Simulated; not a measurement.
# The cost of calculations on Be8O8

Be8O8 has 16 atoms, and is taken here as neutral and with spin multiplicity 3, which need not be its ground state. A run at the PBE0-D4/def2-TZVP level (400 basis functions) finished in 4.4 min, on 4 threads of an Arm Neoverse V1. Every run below took under five minutes.

Neighbour distances: Be–O 1.54 to 1.66 Å, Be–Be 2.05 to 2.11 Å. Single points, computed with an electronic-structure code. Settings: def2-TZVP (400 functions); unrestricted; no search from other starts. Each one ran with 4 threads of an Arm Neoverse V1.
- PBE-D4 (started from an earlier run): 68 s; energy −720.11756 hartree
- PBE0-D4: 4.4 min; energy −720.10925 hartree

No ratio is drawn from the two times, since the runs differ in settings.

The PBE0-D4 run was launched with `dft run in.yaml --threads 4 --pin off --events-out ev --progress --plain --max-ram 6963MiB`.

Times are wall-clock times, each measured once on a shared host, where other jobs can slow it. The program was a development build of December 2026, and later builds may differ in speed. The results hold for the settings shown, and need not be converged.
